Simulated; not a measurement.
# What PBE and CCSD(T) cost for Si9H13Cl

Si9H13Cl has 23 atoms, and is taken here as neutral and with spin multiplicity 1. A run at the CCSD(T)/def2-TZVPP level needed 2.0 min, on one NVIDIA H100 GPU and 4 threads of an AMD EPYC 7R13 (Zen 3).

Neighbour distances: Si–Cl 2.09 Å, Si–Si 2.35 to 2.38 Å, Si–H 1.50 Å. Single points, computed with an electronic-structure code. Settings: def2-TZVPP. Each run used one NVIDIA H100 GPU and 4 threads of an AMD EPYC 7R13 (Zen 3).

| Method | Energy (hartree) | Dipole (D) | Wall time | Notes |
| --- | --- | --- | --- | --- |
| LDA | −3061.70401 | 1.44 | 3.5 s | also forces |
| PBE-D4 | −3072.17771 | 1.34 | 4.0 s | also forces |
| B97M-V | −3072.90679 | 1.23 | 5.8 s | also forces |
| r²SCAN-D4 | −3073.42212 | 1.42 | 3.5 s | also forces |
| B3LYP-D4 | −3073.92394 | 1.43 | 5.3 s | also forces |
| PBE0-D4 | −3072.47439 | 1.47 | 7.2 s | also forces |
| ωB97M-V | −3073.42598 | 1.44 | 7.7 s | also forces |
| B2PLYP | −3072.42231 | – | 7.1 s |  |
| MP2 | −3068.92557 | – | 5.9 s |  |
| CCSD(T) | −3069.14631 | – | 2.0 min |  |

No ratio to PBE-D4 is drawn for the higher levels, because of different settings or a GPU on a shared host.

Times are wall-clock times, each measured once on a host shared with other jobs, which makes it rough. Other jobs may have used the GPU too. The times of the program are those of a development build of December 2026. Unless noted, its times include a search for a lower state from other starts. Results belong to these settings; their convergence is not shown here.
